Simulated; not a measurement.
# What PBE and PBE-QIDH cost for Zn6Te6

Zn6Te6 has 12 atoms, and is taken here with a charge of +1 and with spin multiplicity 2. A run at the PBE-QIDH/def2-TZVP level (588 basis functions) took 18 s, on one NVIDIA H100 GPU and 2 threads of an AMD EPYC 7R13 (Zen 3), building on an earlier run. Every run below took under a minute.

Neighbour distances: Zn–Te 2.49 Å, Zn–Zn 2.99 to 3.04 Å. Single points, computed with an electronic-structure code. Settings: def2-TZVP (588 functions); unrestricted; no search from other starts; density fitting; core potential. Each run used one NVIDIA H100 GPU and 2 threads of an AMD EPYC 7R13 (Zen 3).

| Method | Energy (hartree) | Wall time | Notes |
| --- | --- | --- | --- |
| PBE-D4 | −12283.19632 | 8.5 s | started from an earlier run |
| PBE0-D4 | −12283.39364 | 16 s |  |
| PBE-QIDH | −12280.71254 | 18 s | 78 frozen orbitals; started from an earlier run |

No ratio to PBE-D4 is drawn for PBE0-D4 or PBE-QIDH, because of different settings or a start from an earlier run.

The PBE-QIDH run was launched with `dft run in.yaml --threads 2 --pin off --events-out ev --progress --plain --max-ram 32768MiB --backend cuda --devices 0, --max-vram 18GiB`.

Each time is the wall time of a single run on a host shared with other jobs, which makes it rough. Other jobs may have used the GPU too. The times of the program are those of a development build of December 2026. Results belong to these settings; their convergence is not shown here.
